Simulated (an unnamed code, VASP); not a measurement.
How long does B3LYP take for Ni3Al?

The system is a crystal of composition Ni3Al. A run at the B3LYP level (4 atoms, 4×4×4 k mesh) finished in 25 min in VASP, with 4 MPI ranks on an AMD EPYC 7R13 (Zen 3).

Cell: 4 atoms, space group Pm-3m, edges of 3.523 Å, angles of 90°, 10.93 Å³ per atom. Single points with populations, run with VASP 6.6.1. Settings: plane waves to 520 eV with PAW (Al, Ni); a 4×4×4 k mesh; spin-polarised.

Method  Gap (eV)  Pressure (GPa)  Wall time  Hardware                                           Notes
PBE     none      6.7             56 s       1 MPI rank, AMD EPYC 7R13 (Zen 3)
r²SCAN  none      −0.2            3.3 min    1 MPI rank, AMD EPYC 7R13 (Zen 3)
HF      none      7.1             26 min     4 MPI ranks, Intel Xeon Platinum 8375C (Ice Lake)
B3LYP   none      6.6             25 min     4 MPI ranks, AMD EPYC 7R13 (Zen 3)                 also fields on a grid
HSE06   none      −0.3            37 min     1 MPI rank, Intel Xeon
PBE0    none      −0.8            28 min     4 MPI ranks, Intel Xeon Platinum 8375C (Ice Lake)  also fields on a grid

On like hardware and at like settings, r²SCAN took about 3.6 times as long as PBE. No ratio to PBE is drawn for B3LYP, HSE06 or PBE0, since the runs differ in hardware and settings. The times of r²SCAN, HF, B3LYP, HSE06 and PBE0 include a first step with PBE, which took 38 s, 13 s, 25 s, 16 s and 19 s. A busy host probably lengthened the run of B3LYP.

The starting cell is the same as above. Relaxations of cell and atoms, run with the unnamed code. Settings: spin-polarised.

Method     Basis        k mesh    Relaxed volume (Å³/atom)  Gap (eV)  Net moment (μB)  Notes
PBEsol-D4  PAW, 420 eV  8×8×8     10.71                     none      0.63
r²SCAN     PAW, 500 eV  12×12×12  10.96                     none      0.90             also populations and fields on a grid

Each step of the B3LYP run was launched with:
    mpirun -np 4 vasp_std > vasp.out

Times are wall-clock times, each measured once on a shared host, where other jobs can slow it. Some runs may not have reached the lowest state. The results hold for the settings shown, and need not be converged.
